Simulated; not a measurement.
# The cost of calculations on Re2O2

Re2O2 has 4 atoms, and is taken here as neutral and with spin multiplicity 3, which need not be its ground state. A run at the PBE0-D4/def2-TZVP level (142 basis functions) finished in 4.5 s, on 4 threads of an Arm Neoverse V2. Every run below took under ten seconds.

Neighbour distances: Re–Re 2.24 Å, Re–O 1.66 Å. Single points, computed with an electronic-structure code. Settings: def2-TZVP (142 functions); unrestricted; no search from other starts; core potential. Each run used 4 threads of an Arm Neoverse V2.
- PBE-D4 (started from an earlier run): 4.7 s; energy −307.03182 hartree
- r²SCAN-D4 (started from an earlier run): 5.5 s; energy −307.07155 hartree
- PBE0-D4: 4.5 s; energy −306.85647 hartree

No ratio to PBE-D4 is drawn for r²SCAN-D4 or PBE0-D4, because of different settings or a start from an earlier run. ⟨S²⟩ of the unrestricted determinant reaches 2.37, against 2.00 for a pure spin state.

The PBE0-D4 run was launched with `dft run in.yaml --threads 4 --pin off --events-out ev --progress --plain --max-ram 3916MiB`.

Times are wall-clock times, each measured once on a host shared with other jobs, which makes it rough. The times of the program are those of a development build of December 2026. Results belong to these settings; their convergence is not shown here.
